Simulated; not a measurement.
# Timings for NiIn16O24: PBE, HSE06 and more

The system is a supercell of composition NiIn16O24. A run at the HSE06 level (41 atoms, 1×1×1 shifted k mesh) finished in 36 s, on 8 threads of an AMD EPYC 9R45 (Zen 5). Every run below took under a minute.

Cell: 41 atoms, edges of 8.910 Å, angles of 109.5°, 13.28 Å³ per atom. Single points with forces, computed with an electronic-structure code. Settings: no spin polarisation. Each one ran with 8 threads of an AMD EPYC 9R45 (Zen 5).
- LDA (plane waves to 420 eV with PAW (an earlier set); 1×1×1 shifted mesh): 2.4 s; gap 1.26 eV, largest force 0.418 eV/Å
- PBE (plane waves to 420 eV with PAW (an earlier set); 2×2×2 shifted mesh): 7.2 s; gap 0.58 eV, largest force 0.216 eV/Å
- r²SCAN (plane waves to 500 eV with PAW (an earlier set); 1×1×1 shifted mesh): 5.4 s; gap 1.71 eV, largest force 0.217 eV/Å
- HSE06 (plane waves to 420 eV with PAW (an earlier set); 1×1×1 shifted mesh): 36 s; gap 2.62 eV, largest force 0.547 eV/Å

On like hardware and at like settings, HSE06 took about 15 times as long as LDA. No ratio to LDA is drawn for r²SCAN, since the runs differ in settings. From LDA to HSE06 the gap goes from 1.26 to 2.62 eV.

The HSE06 run was launched with `dft run input.yaml --threads 8 --pin off --max-ram 19783MiB --backend cpu --events-out ev --progress --plain --runs-dir out`.

Times are wall-clock times, each measured once on a shared host, where other jobs can slow it. The program was a development build of December 2026, and later builds may differ in speed. Gaps lie between the cell's highest filled and lowest empty level on the k mesh. The 1×1×1 mesh is coarse, and a denser one would cost more. Results belong to these settings; their convergence is not shown here.
